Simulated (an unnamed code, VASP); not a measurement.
# TlP3Te2: results and run times by method

The system is a crystal of composition TlP3Te2. A relaxation of cell and atoms at the r²SCAN+rVV10 level (6 atoms, 4×4×6 k mesh) took 71 min in VASP, with 1 MPI rank on an Intel Xeon.

Starting cell: 6 atoms, space group Cmmm, edges of 5.804, 5.804 and 4.240 Å, angles of 90°, 90° and 91.9°, 23.79 Å³ per atom. Relaxation of cell and atoms, run with VASP 6.6.1. Settings: plane waves to 550 eV with PAW (P, Te, Tl_d); a 4×4×6 k mesh; no spin polarisation. r²SCAN+rVV10 took 71 min with 1 MPI rank on an Intel Xeon. Result: relaxed volume 24.69 Å³/atom, no gap.

The time of r²SCAN+rVV10 includes a first relaxation with PBE, which took 9.0 min.

Starting cell: 6 atoms, space group Cmmm, edges of 6.528, 6.528 and 5.239 Å, angles of 90°, 90° and 118.2°, 32.78 Å³ per atom. Relaxation of cell and atoms, run with the unnamed code. Settings: plane waves to 420 eV with PAW; a 4×4×4 k mesh; no spin polarisation; PBEsol. Result: relaxed volume 23.79 Å³/atom, no gap.

Each step of the r²SCAN+rVV10 run was launched with `mpirun -np 1 vasp_std > vasp.out`.

Each time is the wall time of a single run on a shared host, where other jobs can slow it. The results hold for the settings shown, and need not be converged.
